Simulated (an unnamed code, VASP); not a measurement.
# What r²SCAN cost for Sr2HfO4

The system is a crystal of composition Sr2HfO4. A relaxation of cell and atoms at the r²SCAN+rVV10 level (7 atoms, 6×6×6 k mesh) finished in 2.0 min in the unnamed code, on 2 threads of an AMD EPYC 7R13 (Zen 3).

Starting cell: 7 atoms, space group I-42m, edges of 6.078 Å, angles of 121.9°, 121.9° and 86.8°, 21.99 Å³ per atom. Relaxation of cell and atoms, run with the unnamed code. Further output: fields on a grid. Settings: plane waves to 500 eV with PAW; a 6×6×6 k mesh; no spin polarisation. r²SCAN+rVV10 took 2.0 min on 2 threads of an AMD EPYC 7R13 (Zen 3). Result: relaxed volume 21.94 Å³/atom, gap 3.76 eV.

Another cell: 14 atoms, space group I-42m, edges of 12.138, 6.070 and 6.075 Å, angles of 121.8°, 121.7° and 87°, 21.98 Å³ per atom. Single point with forces and stress, run with VASP 6.6.1. Settings: plane waves to 600 eV with PAW (Hf_pv, O, Sr_sv); a 4×4×4 k mesh; no spin polarisation; PBEsol. Result: gap 3.36 eV, pressure 0.0 GPa, largest force 0.100 eV/Å.

The r²SCAN+rVV10 run was launched with `dft run input.yaml --threads 2 --pin off --max-ram 29491MiB --backend cpu --events-out ev --progress --plain --runs-dir out`.

Times are wall-clock times, each measured once on a host shared with other jobs, which makes it rough. The unnamed code was a development build of December 2026, and later builds may differ in speed. Gaps are read on the k mesh, which can miss the band edges. The results hold for the settings shown, and need not be converged.
